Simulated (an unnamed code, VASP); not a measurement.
Timings for B2Br: r²SCAN

The system is a crystal of composition B2Br. A relaxation of cell and atoms at the r²SCAN level (3 atoms, 10×10×11 k mesh) needed 75 s in the unnamed code, on 2 threads of an Arm Neoverse V2, building on an earlier run.

Starting cell: 3 atoms, space group P6/mmm, edges of 3.576, 3.576 and 2.649 Å, angles of 90°, 90° and 120°, 9.78 Å³ per atom. Relaxation of cell and atoms, run with the unnamed code. Further output: DOS, Bader charges, populations and fields on a grid. Settings: plane waves to 500 eV with PAW; a 10×10×11 k mesh; no spin polarisation; started from an earlier run. r²SCAN took 75 s on 2 threads of an Arm Neoverse V2. Result: relaxed volume 14.28 Å³/atom, no gap.

Starting cell: 3 atoms, space group P6/mmm, edges of 3.496, 3.496 and 3.774 Å, angles of 90°, 90° and 120°, 13.32 Å³ per atom. Relaxation of cell and atoms, computed with VASP 6.6.1. Settings: plane waves to 500 eV with PAW (B, Br); a 6×6×4 k mesh; no spin polarisation; PBE with 1 MPI rank on an AMD EPYC (Zen 5). Result: relaxed volume 14.24 Å³/atom, no gap.

The r²SCAN run was launched with:
    dft run input.yaml --threads 2 --pin off --max-ram 3584MiB --backend cpu --events-out ev --progress --plain --runs-dir out

Times are wall-clock times, each measured once on a shared host, where other jobs can slow it. The unnamed code was a development build of December 2026, and later builds may differ in speed. Results belong to these settings; their convergence is not shown here.
